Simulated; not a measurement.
# Timings for SrAl2H2: PBE, r²SCAN and more

The system is a crystal of composition SrAl2H2. A relaxation of cell and atoms at the r²SCAN level (5 atoms, 6×6×6 k mesh) finished in 29 s, on 2 threads of an Arm Neoverse N1.

Starting cell: 5 atoms, space group P-3m1, edges of 4.503, 4.503 and 4.698 Å, angles of 90°, 90° and 60°, 16.50 Å³ per atom. Relaxations of cell and atoms, computed with an electronic-structure code. Settings: a 6×6×6 k mesh; no spin polarisation. Hardware for each run: 2 threads of an Arm Neoverse N1.

| Method | Basis | Relaxed volume (Å³/atom) | Gap (eV) | Wall time |
| --- | --- | --- | --- | --- |
| LDA | PAW, 420 eV | 15.37 | none | 21 s |
| PBE | PAW, 420 eV | 16.74 | none | 14 s |
| r²SCAN | PAW, 500 eV | 16.86 | none | 29 s |

No ratio to PBE is drawn for r²SCAN, since the runs differ in settings.

The r²SCAN run was launched with `dft run input.yaml --threads 2 --pin off --max-ram 5632MiB --backend cpu --events-out ev --progress --plain --runs-dir out`.

Times are wall-clock times, each measured once on a host shared with other jobs, which makes it rough. The times of the program are those of a development build of December 2026. The results hold for the settings shown, and need not be converged.
